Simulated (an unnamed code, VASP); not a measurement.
# IrP2: PBEsol and r²SCAN

The system is a crystal of composition IrP2. A relaxation of cell and atoms at the r²SCAN+rVV10 level (6 atoms, 8×8×4 k mesh) needed 3.3 min in the unnamed code, on 2 threads of an Arm Neoverse V1.

Starting cell: 6 atoms, space group C2/m, edges of 3.915, 3.915 and 8.050 Å, angles of 107.9°, 107.9° and 52.5°, 15.33 Å³ per atom. Relaxation of cell and atoms, computed with the unnamed code. Settings: plane waves to 500 eV with PAW; an 8×8×4 k mesh; no spin polarisation. r²SCAN+rVV10 took 3.3 min on 2 threads of an Arm Neoverse V1. Result: relaxed volume 15.52 Å³/atom, no gap.

The cell is the same as at the start above. Single point with forces and stress, run with VASP 6.6.1. Settings: plane waves to 500 eV with PAW (Ir, P); a 6×6×4 k mesh; no spin polarisation; PBEsol. Result: no gap, pressure 0.7 GPa, largest force 0.064 eV/Å.

The r²SCAN+rVV10 run was launched with `dft run input.yaml --threads 2 --pin off --max-ram 2211MiB --backend cpu --events-out ev --progress --plain --runs-dir out`.

Times are wall-clock times, each measured once on a shared host, where other jobs can slow it. The unnamed code was a development build of December 2026, and later builds may differ in speed. The results hold for the settings shown, and need not be converged.
